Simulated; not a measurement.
# The cost of calculations on C3H8FNSi2

C3H8FNSi2 (SMILES C#C[SiH2]N(C)[SiH2]F) has 15 atoms, and is taken here as neutral and with spin multiplicity 1. A run at the r²SCAN-D4/def2-SVP level (146 basis functions) needed 1.6 s, on 4 threads of an Arm Neoverse V2. Every run below took under ten seconds.

Neighbour distances include: Si–F 1.61 Å, Si–N 1.72 to 1.75 Å, Si–C 1.86 Å, C–N 1.45 Å. Single points, run with an electronic-structure code. Each one ran with 4 threads of an Arm Neoverse V2.
- r²SCAN-D4 (def2-SVP, 146 functions; no search from other starts): 1.6 s; energy −852.15002 hartree
- HF (STO-3G, 51 functions): 0.18 s; energy −839.84840 hartree

No ratio is drawn from the two times, since the runs differ in settings.

The r²SCAN-D4/def2-SVP run was launched with `dft run input.yaml --threads 4 --pin off --max-ram 7830MiB --events-out events.jsonl --progress --plain --runs-dir runs`.

Times are wall-clock times, each measured once on a shared host, where other jobs can slow it. The program was a development build of December 2026, and later builds may differ in speed. Unless noted, its times include a search for a lower state from other starts. Results belong to these settings; their convergence is not shown here.
